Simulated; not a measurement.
# The cost of calculations on B32As31

The system is a supercell of composition B32As31 with a charge of +1 per cell. A run at the HSE06 level (63 atoms, 1×1×1 shifted k mesh) finished in 16 s, on one NVIDIA GB200 GPU and 8 threads of an Arm Neoverse V2. Every run below took under a minute.

Cell: 63 atoms, edges of 9.536 Å, angles of 90°, 13.76 Å³ per atom. Single point with forces, populations and analysis of states, computed with an electronic-structure code. Settings: plane waves to 420 eV with PAW; a 1×1×1 shifted k mesh; no spin polarisation; symmetry off. HSE06 took 16 s on one NVIDIA GB200 GPU and 8 threads of an Arm Neoverse V2. Result: largest force 0.079 eV/Å.

At one k point in this cell, the results of HSE06 may be off.

Starting cell: 63 atoms, edges of 9.536 Å, angles of 90°, 13.76 Å³ per atom. Its atoms' positions may differ from those above. Relaxation of the atoms, computed with an electronic-structure code. Further output: populations. Settings: plane waves to 420 eV with PAW; a 1×1×1 shifted k mesh; no spin polarisation; symmetry off. PBEsol took 4.7 s on one NVIDIA GB200 GPU and 8 threads of an Arm Neoverse V2. Result: gap 1.05 eV.

The HSE06 run was launched with `dft run in.yaml --threads 8 --pin off --max-ram 118750MiB --runs-dir r --events-out ev --progress --plain --backend cuda --devices 0, --max-vram 170GiB`.

Each time is the wall time of a single run on a shared host, where other jobs can slow it. Other jobs may have used the GPU too. The program was a development build of December 2026, and later builds may differ in speed. Gaps lie between the cell's highest filled and lowest empty level on the k mesh. The results hold for the settings shown, and need not be converged.
